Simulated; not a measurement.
# MgZn15O15: results and run times by method

The system is a supercell of composition MgZn15O15 with a charge of +2 per cell. A run at the HSE06 level (31 atoms, 1×1×1 shifted k mesh) needed 68 s, on 8 threads of an Intel Xeon at 2.5 GHz (Skylake/Cascade Lake). Every run below took under five minutes.

Cell: 31 atoms, edges of 6.560, 6.560 and 10.588 Å, angles of 90°, 90° and 120°, 12.73 Å³ per atom. Single points with forces, computed with an electronic-structure code. Settings: no spin polarisation. Hardware for each run: 8 threads of an Intel Xeon at 2.5 GHz (Skylake/Cascade Lake).

| Method | Basis | k mesh | Gap (eV) | Largest force (eV/Å) | Wall time |
| --- | --- | --- | --- | --- | --- |
| LDA | PAW (an earlier set), 420 eV | 1×1×1 shifted | 2.31 | 0.431 | 5.6 s |
| PBE | PAW (an earlier set), 420 eV | 2×2×2 shifted | 1.41 | 0.118 | 15 s |
| r²SCAN | PAW (an earlier set), 500 eV | 1×1×1 shifted | 2.61 | 0.198 | 10 s |
| HSE06 | PAW (an earlier set), 420 eV | 1×1×1 shifted | 3.90 | 0.303 | 68 s |

With matching settings and hardware, HSE06 took about 12 times as long as LDA. No ratio to LDA is drawn for r²SCAN, since the runs differ in settings. The gap is 1.59 eV wider with HSE06 than with LDA. At one k point in this cell, the results of HSE06 may be off.

The HSE06 run was launched with `dft run input.yaml --threads 8 --pin off --max-ram 19783MiB --backend cpu --events-out ev --progress --plain --runs-dir out`.

Each time is the wall time of a single run on a host shared with other jobs, which makes it rough. The program was a development build of December 2026, and later builds may differ in speed. Gaps lie between the cell's highest filled and lowest empty level on the k mesh. The 1×1×1 mesh is coarse, and a denser one would cost more. The results hold for the settings shown, and need not be converged.
